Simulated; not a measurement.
# What PBE and CCSD(T) cost for CH4F2SSi

CH4F2SSi (SMILES FC[SiH](F)S) has 9 atoms, and is taken here as neutral and with spin multiplicity 1. A run at the CCSD(T)/def2-TZVPP level (233 basis functions) needed 99 s, on 4 threads of an Arm Neoverse V2.

Neighbour distances include: Si–S 2.11 Å, Si–F 1.60 Å, Si–C 1.89 Å, C–F 1.39 Å. Single points, run with an electronic-structure code. Hardware for each run: 4 threads of an Arm Neoverse V2.

| Method | Basis | Energy (hartree) | Correlation energy (hartree) | HOMO–LUMO gap (eV) | Dipole (D) | Wall time | Notes |
| --- | --- | --- | --- | --- | --- | --- | --- |
| PBE-D4 | def2-TZVPP (233 functions) | −927.54261 | – | 5.83 | 1.75 | 1.9 s | also forces |
| r²SCAN-D4 | def2-TZVPP (233 functions) | −927.94558 | – | 6.52 | 1.82 | 3.6 s | also forces |
| B3LYP-D4 | def2-TZVPP (233 functions) | −928.15501 | – | 7.49 | 1.88 | 3.3 s | also forces |
| PBE0-D4 | def2-TZVPP (233 functions) | −927.60818 | – | 8.02 | – | 2.2 s |  |
| ωB97X-V | def2-TZVPP (233 functions) | −927.91841 | – | 12.50 | – | 6.0 s |  |
| B2PLYP | def2-TZVPP (233 functions) | −927.71378 | – | – | – | 3.9 s | 13 frozen orbitals |
| MP2 | def2-QZVPP (431 functions) | −926.84198 | −1.04988 | – | – | 13 s | 13 frozen orbitals |
| CCSD(T) | def2-TZVPP (233 functions) | −926.79926 | −1.03865 | – | – | 99 s | 13 frozen orbitals |

On like hardware and at like settings, r²SCAN-D4/def2-TZVPP took about 2.0 times as long as PBE-D4/def2-TZVPP, and B3LYP-D4/def2-TZVPP about 1.8 times. No ratio to PBE-D4/def2-TZVPP is drawn for the other higher levels, since the runs differ in settings.

The CCSD(T)/def2-TZVPP run was launched with `dft run in.yaml --threads 4 --pin off --events-out ev --progress --plain --max-ram 10444MiB`.

Times are wall-clock times, each measured once on a shared host, where other jobs can slow it. The times of the program are those of a development build of December 2026. Unless noted, its times include a search for a lower state from other starts. The results hold for the settings shown, and need not be converged.
